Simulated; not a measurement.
# Timings for NaSr: PBE and r²SCAN

The system is a crystal of composition NaSr. A run at the r²SCAN level (2 atoms, 18×18×18 k mesh) finished in 3.7 min, on 1 thread of an Arm Neoverse V2. Every run below took under five minutes.

Cell: 2 atoms, space group R-3m, edges of 6.933 Å, angles of 34.9°, 48.60 Å³ per atom. Single points with forces and stress, computed with an electronic-structure code. Settings: no spin polarisation.
- PBE (plane waves to 420 eV with PAW; 6×6×6 mesh): 2.6 s on 1 thread of an Arm Neoverse V1; no gap, pressure 0.0 GPa
- r²SCAN (plane waves to 500 eV with PAW; 18×18×18 mesh; also bands on a path, DOS, Bader charges, populations and fields on a grid): 3.7 min on 1 thread of an Arm Neoverse V2; no gap, pressure 0.3 GPa

No ratio is drawn from the two times, since the runs differ in hardware and settings.

The r²SCAN run was launched with `dft run input.yaml --threads 1 --pin off --max-ram 2560MiB --backend cpu --events-out ev --progress --plain --runs-dir out`.

Times are wall-clock times, each measured once on a shared host, where other jobs can slow it. The program was a development build of December 2026, and later builds may differ in speed. Results belong to these settings; their convergence is not shown here.
